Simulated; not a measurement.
# Timings for MnH2S2: LDA, CCSD(T) and more

MnH2S2 has 5 atoms, and is taken here as neutral and with spin multiplicity 6, which need not be its ground state. A run at the CCSD(T)/def2-TZVPP level (176 basis functions) needed 2.2 min, on 2 threads of an Intel Xeon 6975P-C (Granite Rapids), building on an earlier run. Every run below took under five minutes.

Neighbour distances: Mn–S 2.25 Å, S–H 1.36 Å. Single points, computed with an electronic-structure code. Settings: unrestricted; no search from other starts; started from an earlier run. Each one ran with 2 threads of an Intel Xeon 6975P-C (Granite Rapids).

| Method | Basis | Energy (hartree) | Correlation energy (hartree) | Wall time | Notes |
| --- | --- | --- | --- | --- | --- |
| LDA | def2-TZVP (131 functions) | −1943.58393 | – | 0.90 s |  |
| BLYP-D4 | def2-TZVP (131 functions) | −1948.74714 | – | 1.8 s |  |
| B97M-V | def2-TZVP (131 functions) | −1948.23516 | – | 6.5 s |  |
| r²SCAN-D4 | def2-TZVP (131 functions) | −1948.63436 | – | 3.8 s |  |
| HF | def2-TZVP (131 functions) | −1946.18746 | – | 1.7 s |  |
| B3LYP-D4 | def2-TZVP (131 functions) | −1948.77007 | – | 2.6 s |  |
| HSE06-D4 | def2-TZVP (131 functions) | −1948.19341 | – | 2.7 s |  |
| PBE0-D4 | def2-TZVP (131 functions) | −1948.21500 | – | 2.8 s |  |
| PBE-QIDH | def2-TZVP (131 functions) | −1947.88471 | – | 3.6 s | 15 frozen orbitals |
| MP2 | def2-TZVP (131 functions) | −1946.89615 | −0.70868 | 1.6 s | 15 frozen orbitals |
| RPA@PBE | def2-TZVP (131 functions) | −1947.26147 | −1.18446 | 2.8 s | 15 frozen orbitals |
| CCSD(T) | def2-TZVPP (176 functions) | −1947.07845 | −0.88761 | 2.2 min | 15 frozen orbitals |

No ratio to LDA/def2-TZVP is drawn for the higher levels, because of different settings or a start from an earlier run.

The CCSD(T)/def2-TZVPP run was launched with `dft run in.yaml --threads 2 --pin off --events-out ev --progress --plain --max-ram 4352MiB`.

Each time is the wall time of a single run on a shared host, where other jobs can slow it. The times of the program are those of a development build of December 2026. The results hold for the settings shown, and need not be converged.
